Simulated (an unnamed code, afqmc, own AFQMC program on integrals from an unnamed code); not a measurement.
How long does AFQMC/HF take for AlNH4?

AlNH4 has 6 atoms, and is taken here as neutral and with spin multiplicity 3, which need not be its ground state. A run at the AFQMC/HF/cc-pVTZ level (120 basis functions) took 34 s in afqmc, on one NVIDIA H100 GPU and 2 threads of an AMD EPYC 7R13 (Zen 3), building on an earlier run.

Neighbour distances: Al–H 1.59 to 1.68 Å, N–H 1.04 Å. No bond of normal length joins AlH3 and NH, which come within 1.29 Å. The geometry need not be a minimum. Single points, computed with the unnamed code.

Method         Basis                       Energy (hartree)  Correlation energy (hartree)  Dipole (D)  Hardware                                           Notes
BLYP           cc-pVDZ (52 functions)      −299.38349        –                             –           1 thread, Arm Neoverse V2                          unrestricted
PBE            cc-pVDZ (52 functions)      −299.19096        –                             –           1 thread, Arm Neoverse V2                          unrestricted
r²SCAN         cc-pVDZ (52 functions)      −299.34697        –                             1.25        1 thread, Arm Neoverse V2                          unrestricted; also forces
HF             cc-pVDZ (52 functions)      −298.54946        –                             –           1 thread, Arm Neoverse V2                          unrestricted
B3LYP          cc-pVDZ (52 functions)      −299.43291        –                             –           1 thread, Arm Neoverse V2                          unrestricted
CAM-B3LYP      cc-pVDZ (52 functions)      −299.37665        –                             –           1 thread, Arm Neoverse V2                          unrestricted
PBE0           cc-pVDZ (52 functions)      −299.22201        –                             1.25        1 thread, Arm Neoverse V2                          unrestricted; also forces
B2PLYP         cc-pVDZ (52 functions)      −299.22004        –                             –           1 thread, Arm Neoverse V2                          6 frozen orbitals; unrestricted
MP2            cc-pVDZ (52 functions)      −298.75689        −0.22113                      –           1 thread, Arm Neoverse V2                          6 frozen orbitals; restricted open-shell; also forces
RPA@PBE        cc-pVDZ (52 functions)      −298.94367        −0.41966                      –           1 thread, Arm Neoverse V2                          6 frozen orbitals; unrestricted
MRCISD+Q(4,4)  cc-pVDZ (52 functions)      −298.80064        –                             –           1 thread, Arm Neoverse V2                          frozen core; restricted open-shell
BCCD           cc-pVDZ (52 functions)      −298.79631        −0.24685                      –           1 thread, Arm Neoverse V2                          6 frozen orbitals; unrestricted
CCSD(T)        cc-pVDZ (52 functions)      −298.80166        −0.25220                      –           1 thread, Arm Neoverse V2                          6 frozen orbitals; unrestricted; also forces
CCSD(T)        def2-QZVPP (247 functions)  −298.91188        −0.32470                      –           1 × NVIDIA H100 + 1 thread, AMD EPYC 7R13 (Zen 3)  6 frozen orbitals; unrestricted
CCSDT(Q)       cc-pVDZ (52 functions)      −298.80308        −0.25362                      –           1 thread, Arm Neoverse V2                          6 frozen orbitals; unrestricted

No ratio to PBE/cc-pVDZ is drawn for the higher levels, because of different hardware or settings or searches for a lower state. CCSDT(Q)/cc-pVDZ lies 1.42 millihartree below CCSD(T)/cc-pVDZ.

The geometry is the same as above. Single point, computed with afqmc (an in-house AFQMC program). Settings: cc-pVTZ (120 functions); unrestricted; 12 correlated electrons; integrals made beforehand. AFQMC/HF (phaseless, with the HF trial state; statistical error 0.92 millihartree) took 34 s on one NVIDIA H100 GPU and 2 threads of an AMD EPYC 7R13 (Zen 3). Result: energy −298.88462 hartree.

The AFQMC/HF/cc-pVTZ run was launched with:
    afqmc ham --method phaseless --trial hf --walkers 600 --populations 10 --least-time 40 --time-step 0.005 --steps-per-block 20 --equilibration-blocks 112 --max-blocks 4000 --target-error 0.0010500000000000002 --factor-cut 1e-05 --start spin_pure --seed 9782 --taylor-order 6

Times are wall-clock times, each measured once on a host shared with other jobs, which makes it rough. Other jobs may have used the GPU too. Results belong to these settings; their convergence is not shown here.
